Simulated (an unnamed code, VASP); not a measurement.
How long does HSE06 take for Si24SO47?

The system is a supercell of composition Si24SO47. A run at the HSE06 level (72 atoms, 1×1×1 k mesh) took 14 s in the unnamed code, on one NVIDIA H100 GPU and 4 threads of an AMD EPYC 7R13 (Zen 3), building on an earlier run.

Cell: 72 atoms, edges of 10.042, 10.042 and 11.019 Å, angles of 90°, 90° and 120°, 13.36 Å³ per atom. Single points with forces, run with the unnamed code. Settings: a 1×1×1 k mesh; no spin polarisation. Each run used one NVIDIA H100 GPU and 4 threads of an AMD EPYC 7R13 (Zen 3).

Method  Basis                         Gap (eV)  Largest force (eV/Å)  Wall time  Notes
PBE     PAW (an earlier set), 420 eV  4.51      0.024                 7.0 s      started from an earlier run
r²SCAN  PAW (an earlier set), 500 eV  5.06      0.348                 7.5 s
HSE06   PAW (an earlier set), 420 eV  5.96      0.423                 14 s       started from an earlier run; also populations and analysis of states

No ratio to PBE is drawn for r²SCAN or HSE06, since the runs differ in settings. The gap is 1.45 eV wider with HSE06 than with PBE.

The cell is the same as above. Single points with forces and stress, run with VASP 6.6.1. Settings: a 1×1×1 k mesh; no spin polarisation.

Method  Basis                   Gap (eV)  Pressure (GPa)  Largest force (eV/Å)  Hardware                                                Notes
PBE     PAW (O, S, Si), 520 eV  4.53      0.7             0.084                 1 MPI rank, Intel Xeon Platinum 8559C (Emerald Rapids)
r²SCAN  PAW (O, S, Si), 580 eV  5.08      −4.5            0.352                 1 MPI rank, Intel Xeon Platinum 8559C (Emerald Rapids)
HSE06   PAW (O, S, Si), 520 eV  5.98      −4.6            0.444                 1 × NVIDIA H100 + 4 MPI ranks, AMD EPYC 7R13 (Zen 3)    PRECFOCK = Fast

From PBE to HSE06 the gap goes from 4.53 to 5.98 eV.

Each step of the HSE06 (VASP) run was launched with:
    mpirun -np 4 vasp_gam > vasp.out

Times are wall-clock times, each measured once on a host shared with other jobs, which makes it rough. Other jobs may have used the GPU too. The times of the unnamed code are those of a development build of December 2026. Gaps lie between the cell's highest filled and lowest empty level on the k mesh. The 1×1×1 mesh is coarse, and a denser one would cost more. The results hold for the settings shown, and need not be converged.
